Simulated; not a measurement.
# Hf32AlO64 at 3 levels of theory: results, times and hardware

The system is a supercell of composition Hf32AlO64. A run at the HSE06 level (97 atoms, 1×1×1 k mesh) needed 84 s, on one NVIDIA H100 GPU and 4 threads of an AMD EPYC 7R13 (Zen 3), building on an earlier run. Every run below took under five minutes.

Cell: 97 atoms, edges of 10.589, 11.438 and 10.203 Å, angles of 90°, 90° and 62.4°, 11.29 Å³ per atom. Single points with forces, computed with an electronic-structure code. Settings: spin-polarised; total moment held. Each one ran with one NVIDIA H100 GPU and 4 threads of an AMD EPYC 7R13 (Zen 3).
- PBE (plane waves to 420 eV with PAW (an earlier set); 2×2×2 shifted mesh; started from an earlier run; also populations, field gradients and analysis of states): 39 s; gap 0.73 eV, largest force 0.052 eV/Å, net moment 1.00 μB
- r²SCAN (plane waves to 500 eV with PAW (an earlier set); 1×1×1 mesh): 7.1 s; gap 1.13 eV, largest force 0.248 eV/Å, net moment 1.00 μB
- HSE06 (plane waves to 420 eV with PAW (an earlier set); 1×1×1 mesh; started from an earlier run; also populations, field gradients and analysis of states): 84 s; gap 1.73 eV, largest force 0.281 eV/Å, net moment 1.00 μB

No ratio to PBE is drawn for r²SCAN or HSE06, since the runs differ in settings.

Each time is the wall time of a single run on a shared host, where other jobs can slow it. Other jobs may have used the GPU too. The times of the program are those of a development build of December 2026. With spin, its times can include a search for a lower state. Gaps lie between the cell's highest filled and lowest empty level on the k mesh. Results belong to these settings; their convergence is not shown here.
